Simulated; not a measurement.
CH6AlNSi: results and run times by method

CH6AlNSi (SMILES C[N+]1=[SiH][AlH2-]1) has 10 atoms, and is taken here as neutral and with spin multiplicity 1. A run at the r²SCAN-D4/def2-SVP level (94 basis functions) needed 2.9 s, on 2 threads of an Intel Xeon at 2.5 GHz (Skylake/Cascade Lake). Every run below took under ten seconds.

Neighbour distances include: Al–Si 2.54 Å, Si–N 1.71 Å, Al–N 1.86 Å, C–N 1.45 Å. Single points, run with an electronic-structure code. Each run used 2 threads of an Intel Xeon at 2.5 GHz (Skylake/Cascade Lake).

Method     Basis                    Energy (hartree)  HOMO–LUMO gap (eV)  Wall time  Notes
r²SCAN-D4  def2-SVP (94 functions)  −627.99693        2.88                2.9 s      no search from other starts
HF         STO-3G (34 functions)    −619.20793        –                   0.43 s

No cost ratio is given, since the runs differ in settings.

The r²SCAN-D4/def2-SVP run was launched with:
    dft run input.yaml --threads 2 --pin off --max-ram 4350MiB --events-out events.jsonl --progress --plain --runs-dir runs

Times are wall-clock times, each measured once on a shared host, where other jobs can slow it. The times of the program are those of a development build of December 2026. Unless noted, its times include a search for a lower state from other starts. Results belong to these settings; their convergence is not shown here.
